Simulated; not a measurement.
# Timings for H2F2: PBE, CCSD(T) and more

H2F2 (SMILES F.F) has 4 atoms, and is taken here as neutral and with spin multiplicity 1. A run at the CCSD(T)/6-31G* level (34 basis functions) needed 1.3 s, on 1 thread of an Intel Xeon at 2.5 GHz (Skylake/Cascade Lake). Every run below took under ten seconds.

Neighbour distances: F–H 0.93 to 0.94 Å. No bond of normal length joins HF and HF, which come within 1.86 Å. Single points, computed with an electronic-structure code. Each run used 1 thread of an Intel Xeon at 2.5 GHz (Skylake/Cascade Lake).

| Method | Basis | Energy (hartree) | Correlation energy (hartree) | Wall time | Notes |
| --- | --- | --- | --- | --- | --- |
| PBE-D3(BJ) | def2-SVPD (62 functions) | −200.56670 | – | 1.6 s |  |
| PBEsol | def2-SVPD (62 functions) | −199.97006 | – | 2.4 s |  |
| B97M-V | def2-SVPD (62 functions) | −200.66823 | – | 8.8 s |  |
| HF | def2-SVPD (62 functions) | −199.89485 | – | 1.2 s |  |
| B3LYP-D4 | def2-SVPD (62 functions) | −200.76093 | – | 2.7 s |  |
| HSE06-D4 | def2-SVPD (62 functions) | −200.55672 | – | 2.2 s |  |
| PBE0 | def2-SVPD (62 functions) | −200.56424 | – | 2.7 s |  |
| B2PLYP | def2-SVPD (62 functions) | −200.61366 | – | 3.9 s | 2 frozen orbitals |
| MP2 | def2-SVPD (62 functions) | −200.32346 | −0.42859 | 1.5 s | 2 frozen orbitals |
| RPA@PBE | def2-SVPD (62 functions) | −200.50334 | −0.62396 | 4.2 s | 2 frozen orbitals |
| CCSD(T) | 6-31G* (34 functions) | −200.38482 | −0.37276 | 1.3 s | 2 frozen orbitals |

No ratio to PBE-D3(BJ)/def2-SVPD is drawn for the higher levels, because of different settings or possibly different loads on the hosts. A busy host probably lengthened several of these runs.

The CCSD(T)/6-31G* run was launched with `dft run input.yaml --threads 1 --pin off --max-ram 2610MiB --events-out events.jsonl --progress --plain --runs-dir runs`.

Times are wall-clock times, each measured once on a shared host, where other jobs can slow it. The times of the program are those of a development build of December 2026. Unless noted, its times include a search for a lower state from other starts. Results belong to these settings; their convergence is not shown here.
